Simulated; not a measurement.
# Cd3Te4: results and run times by method

Cd3Te4 has 7 atoms, and is taken here with a charge of +1 and with spin multiplicity 2. A run at the PBE0-D4/def2-TZVP level (320 basis functions) finished in 50 s, on 4 threads of an AMD EPYC 7B13 (Zen 3). Every run below took under a minute.

Neighbour distances: Te–Te 2.77 to 2.79 Å, Cd–Te 2.67 to 2.73 Å, Cd–Cd 3.10 to 3.31 Å. Single points, run with an electronic-structure code. Settings: def2-TZVP (320 functions); unrestricted; no search from other starts; core potential. Each run used 4 threads of an AMD EPYC 7B13 (Zen 3).

| Method | Energy (hartree) | Wall time | Notes |
| --- | --- | --- | --- |
| PBE-D4 | −1575.41551 | 18 s | started from an earlier run |
| r²SCAN-D4 | −1575.99018 | 33 s | started from an earlier run |
| PBE0-D4 | −1575.43421 | 50 s |  |

No ratio to PBE-D4 is drawn for r²SCAN-D4 or PBE0-D4, because of different settings or a start from an earlier run.

The PBE0-D4 run was launched with `dft run in.yaml --threads 4 --pin off --events-out ev --progress --plain --max-ram 6963MiB`.

Each time is the wall time of a single run on a shared host, where other jobs can slow it. The program was a development build of December 2026, and later builds may differ in speed. The results hold for the settings shown, and need not be converged.
